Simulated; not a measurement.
# Si2H4O2ClF at 11 levels of theory: results, times and hardware

Si2H4O2ClF (SMILES O[SiH](O)[SiH](F)Cl) has 10 atoms, and is taken here as neutral and with spin multiplicity 1. A run at the CCSD(T)/def2-TZVPP level (275 basis functions) finished in 5.5 min, on 4 threads of an Arm Neoverse V2. Every run below took under ten minutes.

Neighbour distances include: Si–Cl 2.07 Å, Si–Si 2.35 Å, Si–F 1.60 Å, Si–O 1.64 Å. Single points, computed with an electronic-structure code. Hardware for each run: 4 threads of an Arm Neoverse V2.

| Method | Basis | Energy (hartree) | Correlation energy (hartree) | HOMO–LUMO gap (eV) | Dipole (D) | Wall time | Notes |
| --- | --- | --- | --- | --- | --- | --- | --- |
| LDA | def2-TZVPP (275 functions) | −1286.72989 | – | 4.95 | – | 1.7 s |  |
| BLYP-D4 | def2-TZVPP (275 functions) | −1292.22905 | – | 5.18 | – | 2.7 s |  |
| B97M-V | def2-TZVPP (275 functions) | −1291.90160 | – | 5.64 | – | 11 s |  |
| r²SCAN-D4 | def2-TZVPP (275 functions) | −1292.06068 | – | 5.70 | 1.29 | 6.5 s | also forces |
| BHLYP-D4 | def2-TZVPP (275 functions) | −1292.15988 | – | 9.38 | – | 4.6 s |  |
| HSE06-D4 | def2-TZVPP (275 functions) | −1291.57673 | – | 6.47 | – | 4.8 s |  |
| PBE0-D4 | def2-TZVPP (275 functions) | −1291.60857 | – | 7.24 | – | 4.2 s |  |
| B2PLYP | def2-TZVPP (275 functions) | −1291.73702 | – | – | – | 8.0 s | 18 frozen orbitals |
| MP2 | def2-QZVPP (501 functions) | −1290.53610 | −1.25510 | – | – | 27 s | 18 frozen orbitals |
| RPA@PBE | def2-TZVPP (275 functions) | −1290.97973 | −1.82651 | – | – | 7.0 s | 18 frozen orbitals |
| CCSD(T) | def2-TZVPP (275 functions) | −1290.47085 | −1.23350 | – | – | 5.5 min | 18 frozen orbitals |

On like hardware and at like settings, B2PLYP/def2-TZVPP took about 4.8 times as long as LDA/def2-TZVPP, RPA@PBE/def2-TZVPP about 4.2 times and CCSD(T)/def2-TZVPP about 200 times. No ratio to LDA/def2-TZVPP is drawn for r²SCAN-D4/def2-TZVPP or MP2/def2-QZVPP, since the runs differ in settings.

The CCSD(T)/def2-TZVPP run was launched with `dft run in.yaml --threads 4 --pin off --events-out ev --progress --plain --max-ram 10444MiB`.

Times are wall-clock times, each measured once on a host shared with other jobs, which makes it rough. The program was a development build of December 2026, and later builds may differ in speed. Unless noted, its times include a search for a lower state from other starts. The results hold for the settings shown, and need not be converged.
